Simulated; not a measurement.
# How long does r²SCAN take for C2H2Si?

C2H2Si has 5 atoms, and is taken here with a charge of −1 and with spin multiplicity 2. A run at the r²SCAN-D4/def2-SVPD level (80 basis functions) needed 2.9 s, on 1 thread of an Arm Neoverse V2. Every run below took under ten seconds.

Neighbour distances: Si–C 1.84 Å, C–C 1.22 Å, C–H 1.06 Å. No bond of normal length joins C2HSi and H, which come within 2.12 Å. Single points, computed with an electronic-structure code. Settings: unrestricted. Each one ran with 1 thread of an Arm Neoverse V2.

| Method | Basis | Energy (hartree) | Wall time | Notes |
| --- | --- | --- | --- | --- |
| r²SCAN-D4 | def2-SVPD (80 functions) | −366.56412 | 2.9 s | no search from other starts |
| HF | STO-3G (21 functions) | −361.18577 | 0.16 s |  |

No ratio is drawn from the two times, since the runs differ in settings. ⟨S²⟩ of the unrestricted determinant reaches 1.28, against 0.75 for a pure spin state.

The r²SCAN-D4/def2-SVPD run was launched with `dft run input.yaml --threads 1 --pin off --max-ram 2610MiB --events-out events.jsonl --progress --plain --runs-dir runs`.

Times are wall-clock times, each measured once on a shared host, where other jobs can slow it. The program was a development build of December 2026, and later builds may differ in speed. Unless noted, its times include a search for a lower state from other starts. The results hold for the settings shown, and need not be converged.
